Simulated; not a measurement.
# The cost of calculations on AlBSiH3Cl

AlBSiH3Cl has 7 atoms, and is taken here as neutral and with spin multiplicity 1. A run at the CCSD(T)/def2-TZVPP level (199 basis functions) finished in 61 s, on 2 threads of an Arm Neoverse V1.

Neighbour distances include: Si–Cl 2.07 Å, Al–Si 2.36 Å, B–Si 2.12 Å, Al–B 2.04 Å. Single points, computed with an electronic-structure code. Settings: def2-TZVPP (199 functions). Hardware for each run: 2 threads of an Arm Neoverse V1.

| Method | Energy (hartree) | Correlation energy (hartree) | HOMO–LUMO gap (eV) | Wall time | Notes |
| --- | --- | --- | --- | --- | --- |
| PBE-D4 | −1018.27781 | – | – | 3.3 s |  |
| r²SCAN-D4 | −1018.68200 | – | – | 7.5 s |  |
| B3LYP-D4 | −1018.85234 | – | – | 4.4 s |  |
| PBE0-D4 | −1018.36378 | – | 2.98 | 4.7 s |  |
| ωB97M-V | −1018.69945 | – | – | 16 s |  |
| CCSD(T) | −1017.33243 | −0.57567 | – | 61 s | 16 frozen orbitals |

On like hardware and at like settings, r²SCAN-D4 took about 2.3 times as long as PBE-D4, ωB97M-V about 4.9 times and CCSD(T) about 19 times.

The CCSD(T) run was launched with `dft run in.yaml --threads 2 --pin off --events-out ev --progress --plain --max-ram 4352MiB`.

Each time is the wall time of a single run on a shared host, where other jobs can slow it. The program was a development build of December 2026, and later builds may differ in speed. Unless noted, its times include a search for a lower state from other starts. Results belong to these settings; their convergence is not shown here.
